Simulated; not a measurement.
# The cost of calculations on C17H12F6S3

C17H12F6S3 has 38 atoms, and is taken here with a charge of −1 and with spin multiplicity 2. A run at the PBE0-D4/def2-TZVP level (896 basis functions) took 13 s, on one NVIDIA H100 GPU and 2 threads of an AMD EPYC 7R13 (Zen 3). Every run below took under a minute.

Neighbour distances: C–S 1.73 to 1.75 Å, C–F 1.35 to 1.36 Å, C–C 1.38 to 1.50 Å, C–H 1.10 to 1.11 Å. Single points, computed with an electronic-structure code. Settings: def2-TZVP (896 functions); unrestricted; no search from other starts; density fitting. Each one ran with one NVIDIA H100 GPU and 2 threads of an AMD EPYC 7R13 (Zen 3).
- PBE-D4 (started from an earlier run): 8.0 s; energy −2447.46201 hartree
- PBE0-D4: 13 s; energy −2447.58462 hartree

No ratio is drawn from the two times, since the runs differ in settings. The highest filled level lies above zero in at least one run, where the extra charge is then held only by the finite basis.

The PBE0-D4 run was launched with `dft run in.yaml --threads 2 --pin off --events-out ev --progress --plain --max-ram 32768MiB --backend cuda --devices 0, --max-vram 18GiB`.

Each time is the wall time of a single run on a host shared with other jobs, which makes it rough. Other jobs may have used the GPU too. The program was a development build of December 2026, and later builds may differ in speed. The results hold for the settings shown, and need not be converged.
